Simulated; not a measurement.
# The cost of calculations on WH6BrCl

WH6BrCl has 9 atoms, and is taken here as neutral and with spin multiplicity 1. A geometry optimisation at the PBE0-D4/def2-SVP level (112 basis functions) needed 43 s, on 2 threads of an AMD EPYC 7R43 (Zen 3). Every run below took under a minute.

Neighbour distances at the start: W–Br 2.55 Å, W–H 1.66 to 1.71 Å, Cl–H 1.33 Å. No bond of normal length joins WH5Br and HCl, which come within 2.75 Å. Geometry optimisation, computed with an electronic-structure code. Settings: def2-SVP (112 functions); core potential. PBE0-D4 took 43 s on 2 threads of an AMD EPYC 7R43 (Zen 3). Result: energy −3104.06387 hartree, dipole 0.61 D.

Neighbour distances at the start: W–Br 2.55 Å, W–H 1.67 to 1.73 Å, Cl–H 1.34 Å. No bond of normal length joins WH5Br and HCl, which come within 2.75 Å. Geometry optimisation, computed with an electronic-structure code. Settings: def2-SVP (112 functions); core potential. PBE-D4 took 27 s on 2 threads of an Arm Neoverse V1. Result: energy −3103.99281 hartree, dipole 0.64 D.

The PBE0-D4 run was launched with `dft run input.yaml --threads 2 --pin off --max-ram 3072MiB --backend cpu --events-out ev --progress --plain --runs-dir out`.

Times are wall-clock times, each measured once on a host shared with other jobs, which makes it rough. The program was a development build of December 2026, and later builds may differ in speed. Unless noted, its times include a search for a lower state from other starts. The results hold for the settings shown, and need not be converged.
